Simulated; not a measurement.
# Timings for AlBSiNH6: HF and r²SCAN

AlBSiNH6 (SMILES [AlH2][NH]B[SiH2+]) has 10 atoms, and is taken here with a charge of +1 and with spin multiplicity 1. A run at the r²SCAN-D4/def2-SVP level (94 basis functions) finished in 0.80 s, on 2 threads of an Intel Xeon 6975P-C (Granite Rapids). Every run below took under ten seconds.

Neighbour distances include: Al–N 1.84 Å, B–Si 1.98 Å, B–N 1.39 Å, Si–H 1.47 Å. Single points, run with an electronic-structure code. Each run used 2 threads of an Intel Xeon 6975P-C (Granite Rapids).
- r²SCAN-D4 (def2-SVP, 94 functions; no search from other starts): 0.80 s; energy −614.53304 hartree, HOMO–LUMO gap 3.59 eV
- HF (STO-3G, 34 functions): 0.10 s; energy −606.11419 hartree

No ratio is drawn from the two times, since the runs differ in settings.

The r²SCAN-D4/def2-SVP run was launched with `dft run input.yaml --threads 2 --pin off --max-ram 4350MiB --events-out events.jsonl --progress --plain --runs-dir runs`.

Each time is the wall time of a single run on a shared host, where other jobs can slow it. The program was a development build of December 2026, and later builds may differ in speed. Unless noted, its times include a search for a lower state from other starts. Results belong to these settings; their convergence is not shown here.
